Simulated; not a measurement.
# How long does r²SCAN take for CH3AlFSi?

CH3AlFSi (SMILES [CH3][Al+][Si]F) has 7 atoms, and is taken here with a charge of +1 and with spin multiplicity 3, which need not be its ground state. A run at the r²SCAN-D4/def2-SVP level (79 basis functions) finished in 1.9 s, on 1 thread of an Intel Xeon 6975P-C (Granite Rapids). Every run below took under ten seconds.

Neighbour distances: Al–Si 2.40 Å, Si–F 1.61 Å, Al–C 1.98 Å, C–H 1.10 Å. Single points, run with an electronic-structure code. Settings: unrestricted. Each one ran with 1 thread of an Intel Xeon 6975P-C (Granite Rapids).

| Method | Basis | Energy (hartree) | Wall time | Notes |
| --- | --- | --- | --- | --- |
| r²SCAN-D4 | def2-SVP (79 functions) | −670.97451 | 1.9 s | no search from other starts |
| HF | STO-3G (31 functions) | −661.61158 | 0.20 s |  |

No cost ratio is given, since the runs differ in settings.

The r²SCAN-D4/def2-SVP run was launched with `dft run input.yaml --threads 1 --pin off --max-ram 2610MiB --events-out events.jsonl --progress --plain --runs-dir runs`.

Times are wall-clock times, each measured once on a host shared with other jobs, which makes it rough. The times of the program are those of a development build of December 2026. Unless noted, its times include a search for a lower state from other starts. The results hold for the settings shown, and need not be converged.
